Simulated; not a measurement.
# CaLaZn2: results and run times by method

The system is a crystal of composition CaLaZn2. A relaxation of cell and atoms at the r²SCAN level (4 atoms, 12×12×12 k mesh) took 90 s, on 1 thread of an Arm Neoverse V1. Every run below took under five minutes.

Starting cell: 4 atoms, space group Fm-3m, edges of 5.248 Å, angles of 60°, 25.55 Å³ per atom. Relaxations of cell and atoms, computed with an electronic-structure code. Settings: a 12×12×12 k mesh; no spin polarisation. Each run used 1 thread of an Arm Neoverse V1.

| Method | Basis | Relaxed volume (Å³/atom) | Gap (eV) | Wall time |
| --- | --- | --- | --- | --- |
| PBE | PAW, 420 eV | 25.83 | none | 38 s |
| r²SCAN | PAW, 500 eV | 25.43 | none | 90 s |

No ratio is drawn from the two times, since the runs differ in settings.

The r²SCAN run was launched with `dft run input.yaml --threads 1 --pin off --max-ram 2560MiB --backend cpu --events-out ev --progress --plain --runs-dir out`.

Times are wall-clock times, each measured once on a host shared with other jobs, which makes it rough. The times of the program are those of a development build of December 2026. The results hold for the settings shown, and need not be converged.
